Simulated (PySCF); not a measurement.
C5H10N2: results and run times by method

C5H10N2 (SMILES CC=NCC=NC) has 17 atoms, and is taken here as neutral and with spin multiplicity 1. An NMR calculation at the PBE0/pcSseg-1 level (169 basis functions) needed 17 s in PySCF, on 1 thread of an Arm Neoverse V2. Every run below took under a minute.

Neighbour distances: C–N 1.25 to 1.45 Å, C–C 1.50 Å, C–H 1.09 to 1.10 Å. NMR calculations, run with PySCF 2.14.0 (with in-house routines). Settings: density fitting. Each one ran with 1 thread of an Arm Neoverse V2.

Method   Basis                     Mean C shielding (ppm)  Mean H shielding (ppm)  HOMO–LUMO gap (eV)  Wall time  Notes
B97-2    cc-pVDZ (148 functions)   110.4                   27.78                   6.22                19 s
PBE0     pcSseg-1 (169 functions)  93.4                    27.54                   6.51                17 s       also field gradients
ωB97X-D  pcSseg-1 (169 functions)  93.2                    27.69                   10.26               24 s       also field gradients

No ratio to B97-2/cc-pVDZ is drawn for PBE0/pcSseg-1 or ωB97X-D/pcSseg-1, since the runs differ in settings.

Times are wall-clock times, each measured once on a shared host, where other jobs can slow it. Results belong to these settings; their convergence is not shown here.
